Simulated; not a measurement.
# The cost of calculations on Cs7Pb8Cl24

The system is a supercell of composition Cs7Pb8Cl24 with a charge of +1 per cell. A run at the HSE06 level (39 atoms, 1×1×1 shifted k mesh) took 4.0 min, on 7 threads of an Arm Neoverse V2. Every run below took under five minutes.

Cell: 39 atoms, edges of 11.234 Å, angles of 90°, 36.36 Å³ per atom. Single points with forces, populations and analysis of states, computed with an electronic-structure code. Settings: plane waves to 420 eV with PAW; a 1×1×1 shifted k mesh; no spin polarisation; symmetry off.
- HSE06: 4.0 min on 7 threads of an Arm Neoverse V2; largest force 0.042 eV/Å
- HSE06: 13 s on one NVIDIA GB200 GPU and 8 threads of an Arm Neoverse V2; largest force 0.042 eV/Å

No cost ratio is given, since the runs differ in hardware. At one k point in this cell, the results of HSE06 (CPU) and HSE06 (GPU) may be off.

Starting cell: 39 atoms, edges of 11.234 Å, angles of 90°, 36.36 Å³ per atom. Its atoms' positions may differ from those above. Relaxation of the atoms, computed with an electronic-structure code. Further output: populations. Settings: plane waves to 420 eV with PAW; a 1×1×1 shifted k mesh; no spin polarisation; symmetry off. PBEsol took 46 s on 7 threads of an Arm Neoverse V2. Result: gap 0.45 eV.

The HSE06 (CPU) run was launched with `dft run in.yaml --threads 7 --pin off --max-ram 13300MiB --runs-dir r --events-out ev --progress --plain`.

Times are wall-clock times, each measured once on a shared host, where other jobs can slow it. Other jobs may have used the GPU too. The program was a development build of December 2026, and later builds may differ in speed. Gaps lie between the cell's highest filled and lowest empty level on the k mesh. The results hold for the settings shown, and need not be converged.
